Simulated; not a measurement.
# The cost of calculations on Zn3

Zn3 has 3 atoms, and is taken here as neutral and with spin multiplicity 1. A run at the PBE0/def2-TZVP level (144 basis functions) finished in 1.9 s, on 4 threads of an Arm Neoverse V2, building on an earlier run. Every run below took under ten seconds.

Neighbour distances: Zn–Zn 2.66 Å. Single points, computed with an electronic-structure code. Settings: def2-TZVP (144 functions); no search from other starts; started from an earlier run. Each one ran with 4 threads of an Arm Neoverse V2.
- PBE: 1.0 s; energy −5337.39144 hartree, HOMO–LUMO gap 1.98 eV
- r²SCAN: 2.4 s; energy −5338.12604 hartree, HOMO–LUMO gap 2.21 eV
- PBE0: 1.9 s; energy −5337.43011 hartree, HOMO–LUMO gap 3.05 eV

No ratio to PBE is drawn for r²SCAN or PBE0, because of a start from an earlier run.

The PBE0 run was launched with `dft run in.yaml --threads 4 --pin off --events-out ev --progress --plain --max-ram 3916MiB`.

Each time is the wall time of a single run on a shared host, where other jobs can slow it. The program was a development build of December 2026, and later builds may differ in speed. Results belong to these settings; their convergence is not shown here.
